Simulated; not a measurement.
# Hf6: results and run times by method

Hf6 has 6 atoms, and is taken here as neutral and with spin multiplicity 1. A run at the RPA@PBE/def2-TZVP level (240 basis functions) needed 21 s, on 4 threads of an Arm Neoverse V1, building on an earlier run.

Neighbour distances: Hf–Hf 2.79 to 2.87 Å. Single points, run with an electronic-structure code. Settings: no search from other starts; core potential. Hardware for each run: 4 threads of an Arm Neoverse V1.

| Method | Basis | Energy (hartree) | Correlation energy (hartree) | HOMO–LUMO gap (eV) | Dipole (D) | Wall time | Notes |
| --- | --- | --- | --- | --- | --- | --- | --- |
| PBE-D4 | def2-TZVP (240 functions) | −288.04112 | – | 0.53 | – | 7.5 s | started from an earlier run |
| revPBE-D4 | def2-TZVP (240 functions) | −288.20696 | – | 0.54 | – | 7.0 s | started from an earlier run |
| r²SCAN-D4 | def2-TZVP (240 functions) | −287.95272 | – | 0.74 | – | 17 s | started from an earlier run |
| B3LYP-D3(BJ) | def2-SVP (192 functions) | −287.84839 | – | – | 0.24 | 16 s | scalar-relativistic; also forces |
| PBE0-D4 | def2-TZVP (240 functions) | −287.74915 | – | 1.74 | – | 13 s | started from an earlier run |
| MP2 | def2-TZVP (240 functions) | −286.44280 | −2.14392 | – | – | 42 s | no frozen orbitals; started from an earlier run |
| RPA@PBE | def2-TZVP (240 functions) | −286.89988 | −2.76788 | – | – | 21 s | no frozen orbitals; started from an earlier run |

No ratio to PBE-D4/def2-TZVP is drawn for the higher levels, because of different settings or a start from an earlier run.

The RPA@PBE/def2-TZVP run was launched with `dft run in.yaml --threads 4 --pin off --events-out ev --progress --plain --max-ram 4787MiB`.

Times are wall-clock times, each measured once on a host shared with other jobs, which makes it rough. The program was a development build of December 2026, and later builds may differ in speed. The results hold for the settings shown, and need not be converged.
